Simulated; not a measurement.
# How long does CCSD(T) take for C3H4FNSSi?

C3H4FNSSi (SMILES Fc1nc([SiH3])cs1) has 11 atoms, and is taken here as neutral and with spin multiplicity 1. A run at the CCSD(T)/def2-SVP level (126 basis functions) finished in 10 s, on 2 threads of an Intel Xeon 6975P-C (Granite Rapids). Every run below took under a minute.

Neighbour distances include: C–S 1.74 to 1.75 Å, Si–C 1.88 Å, C–F 1.32 Å, C–N 1.28 to 1.39 Å. Single points, computed with an electronic-structure code. Hardware for each run: 2 threads of an Intel Xeon 6975P-C (Granite Rapids).
- MP2 (def2-TZVPP, 295 functions; 15 frozen orbitals): 9.0 s; energy −957.59255 hartree, correlation energy −1.20743 hartree
- CCSD(T) (def2-SVP, 126 functions; 15 frozen orbitals): 10 s; energy −956.86339 hartree, correlation energy −1.04157 hartree

No ratio is drawn from the two times, since the runs differ in settings.

Another geometry was used too. Neighbour distances include: C–S 1.73 to 1.75 Å, Si–C 1.88 Å, C–F 1.32 Å, C–N 1.27 to 1.37 Å. Single point, computed with an electronic-structure code. Settings: def2-SVP (126 functions); no search from other starts. r²SCAN-D4 took 1.3 s on 2 threads of an Intel Xeon 6975P-C (Granite Rapids). Result: energy −958.37296 hartree, HOMO–LUMO gap 4.84 eV.

The CCSD(T)/def2-SVP run was launched with `dft run input.yaml --threads 2 --pin off --max-ram 5220MiB --events-out events.jsonl --progress --plain --runs-dir runs`.

Each time is the wall time of a single run on a shared host, where other jobs can slow it. The times of the program are those of a development build of December 2026. Unless noted, its times include a search for a lower state from other starts. Results belong to these settings; their convergence is not shown here.
